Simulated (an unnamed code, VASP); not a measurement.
# NaYCl4: PBEsol and r²SCAN

The system is a periodic cell of composition NaYCl4. A relaxation of cell and atoms at the r²SCAN+rVV10 level (12 atoms, 4×4×4 k mesh) finished in 3.7 min in the unnamed code, on 4 threads of an Arm Neoverse V1.

Starting cell: 12 atoms, space group P-1, edges of 6.542, 6.662 and 6.955 Å, angles of 88.9°, 87.6° and 78.6°, 24.73 Å³ per atom. Relaxation of cell and atoms, run with the unnamed code. Settings: plane waves to 500 eV with PAW; a 4×4×4 k mesh; no spin polarisation. r²SCAN+rVV10 took 3.7 min on 4 threads of an Arm Neoverse V1. Result: relaxed volume 24.39 Å³/atom, gap 4.92 eV.

The cell is the same as at the start above. Single point with forces and stress, run with VASP 6.6.1. Settings: plane waves to 500 eV with PAW (Cl, Na_pv, Y_sv); a 4×4×4 k mesh; no spin polarisation; PBEsol. Result: gap 4.45 eV, pressure −0.1 GPa, largest force 0.007 eV/Å.

The r²SCAN+rVV10 run was launched with `dft run input.yaml --threads 4 --pin off --max-ram 4608MiB --backend cpu --events-out ev --progress --plain --runs-dir out`.

Each time is the wall time of a single run on a shared host, where other jobs can slow it. The unnamed code was a development build of December 2026, and later builds may differ in speed. Gaps are read on the k mesh, which can miss the band edges. The results hold for the settings shown, and need not be converged.
